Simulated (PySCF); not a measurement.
# How long does PBE0 take for C4H8F2Ge?

C4H8F2Ge (SMILES F[CH]1CC[CH](F)[GeH2]1) has 15 atoms, and is taken here as neutral and with spin multiplicity 1. An NMR calculation at the PBE0/pcSseg-1 level (183 basis functions) needed 22 s in PySCF, on 1 thread of an Arm Neoverse V2. Every run below took under a minute.

Neighbour distances include: Ge–C 2.00 Å, C–F 1.39 Å, C–C 1.52 to 1.53 Å, Ge–H 1.50 Å. NMR calculations, run with PySCF 2.14.0 (with in-house routines). Settings: density fitting. Each one ran with 1 thread of an Arm Neoverse V2.

| Method | Basis | Mean C shielding (ppm) | Mean H shielding (ppm) | HOMO–LUMO gap (eV) | Wall time | Notes |
| --- | --- | --- | --- | --- | --- | --- |
| revPBE | aug-cc-pVDZ (246 functions) | 127.6 | 28.00 | 5.75 | 27 s | continuum solvent, water |
| PBE0 | pcSseg-1 (183 functions) | 121.1 | 28.13 | 8.45 | 22 s | also field gradients |
| X3LYP | pcseg-1 (151 functions) | 124.3 | 28.37 | 8.11 | 23 s | also fields on a grid |

No ratio to revPBE/aug-cc-pVDZ is drawn for PBE0/pcSseg-1 or X3LYP/pcseg-1, since the runs differ in settings.

Times are wall-clock times, each measured once on a shared host, where other jobs can slow it. Results belong to these settings; their convergence is not shown here.
